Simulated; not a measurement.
GaGeSiHO: results and run times by method

GaGeSiHO has 5 atoms, and is taken here as neutral and with spin multiplicity 1. A run at the r²SCAN-D4/def2-SVP level (101 basis functions) finished in 2.0 s, on 1 thread of an Intel Xeon 6975P-C (Granite Rapids).

Neighbour distances include: Ga–Ge 2.92 Å, Ge–Si 2.46 Å, Ga–Si 2.76 Å, Ge–O 1.94 Å. No bond of normal length joins GaGeSiO and H, which come within 2.04 Å. Single points, computed with an electronic-structure code. Each run used 1 thread of an Intel Xeon 6975P-C (Granite Rapids).

Method     Basis                     Energy (hartree)  HOMO–LUMO gap (eV)  Wall time  Notes
r²SCAN-D4  def2-SVP (101 functions)  −4366.42657       1.36                2.0 s      no search from other starts
HF         STO-3G (51 functions)     −4312.48010       –                   2.8 s

No cost ratio is given, since the runs differ in settings.

The r²SCAN-D4/def2-SVP run was launched with:
    dft run input.yaml --threads 1 --pin off --max-ram 2610MiB --events-out events.jsonl --progress --plain --runs-dir runs

Each time is the wall time of a single run on a shared host, where other jobs can slow it. The times of the program are those of a development build of December 2026. Unless noted, its times include a search for a lower state from other starts. Results belong to these settings; their convergence is not shown here.
